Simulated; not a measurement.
# The cost of calculations on LiBa8Zr7O24

The system is a supercell of composition LiBa8Zr7O24. A run at the HSE06 level (40 atoms, 1×1×1 shifted k mesh) took 15 s, on one NVIDIA GB200 GPU and 8 threads of an Arm Neoverse V2. Every run below took under a minute.

Cell: 40 atoms, edges of 8.362 Å, angles of 90°, 14.62 Å³ per atom. Single point with forces, populations and analysis of states, run with an electronic-structure code. Settings: plane waves to 420 eV with PAW; a 1×1×1 shifted k mesh; spin-polarised; symmetry off; total moment held. HSE06 took 15 s on one NVIDIA GB200 GPU and 8 threads of an Arm Neoverse V2. Result: gap 0.54 eV, largest force 0.172 eV/Å, net moment 1.00 μB.

At one k point in this cell, the results of HSE06 may be off.

Starting cell: 40 atoms, edges of 8.362 Å, angles of 90°, 14.62 Å³ per atom. Its atoms' positions may differ from those above. Relaxation of the atoms, computed with an electronic-structure code. Further output: populations. Settings: plane waves to 420 eV with PAW; a 1×1×1 shifted k mesh; spin-polarised; symmetry off. PBEsol took 8.3 s on one NVIDIA GB200 GPU and 8 threads of an Arm Neoverse V2. Result: gap 0.05 eV, net moment 3.00 μB.

The HSE06 run was launched with `dft run in.yaml --threads 8 --pin off --max-ram 118750MiB --runs-dir r --events-out ev --progress --plain --backend cuda --devices 0, --max-vram 170GiB`.

Each time is the wall time of a single run on a shared host, where other jobs can slow it. Other jobs may have used the GPU too. The program was a development build of December 2026, and later builds may differ in speed. With spin, its times can include a search for a lower state. Gaps lie between the cell's highest filled and lowest empty level on the k mesh. The 1×1×1 mesh is coarse, and a denser one would cost more. Results belong to these settings; their convergence is not shown here.
